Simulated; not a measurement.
In13Ga3Sb3As13 at 2 levels of theory: results, times and hardware

The system is a periodic cell of composition In13Ga3Sb3As13. A run at the HSE06 level (64 atoms, 1×1×1 k mesh) took 44 s, on one NVIDIA GB200 GPU and 8 threads of an Arm Neoverse V2.

Cell: 64 atoms, space group P1, edges of 12.175 Å, angles of 90°, 28.20 Å³ per atom. Single point with forces, populations and analysis of states, computed with an electronic-structure code. Settings: plane waves to 420 eV with PAW; a 1×1×1 k mesh; no spin polarisation. HSE06 took 44 s on one NVIDIA GB200 GPU and 8 threads of an Arm Neoverse V2. Result: gap 0.35 eV, largest force 0.088 eV/Å.

Starting cell: 64 atoms, space group P1, edges of 12.185 Å, angles of 90°, 28.27 Å³ per atom. Relaxation of the atoms and part of the cell, run with an electronic-structure code. Further output: populations. Settings: plane waves to 420 eV with PAW; a 1×1×1 shifted k mesh; no spin polarisation; symmetry off. PBEsol took 6.4 s on one NVIDIA GB200 GPU and 8 threads of an Arm Neoverse V2. Result: relaxed volume 28.20 Å³/atom, gap 0.69 eV.

The HSE06 run was launched with:
    dft run in.yaml --threads 8 --pin off --max-ram 118750MiB --runs-dir r --events-out ev --progress --plain --backend cuda --devices 0, --max-vram 170GiB

Times are wall-clock times, each measured once on a host shared with other jobs, which makes it rough. Other jobs may have used the GPU too. The times of the program are those of a development build of December 2026. Gaps are read on the k mesh, which can miss the band edges. The results hold for the settings shown, and need not be converged.
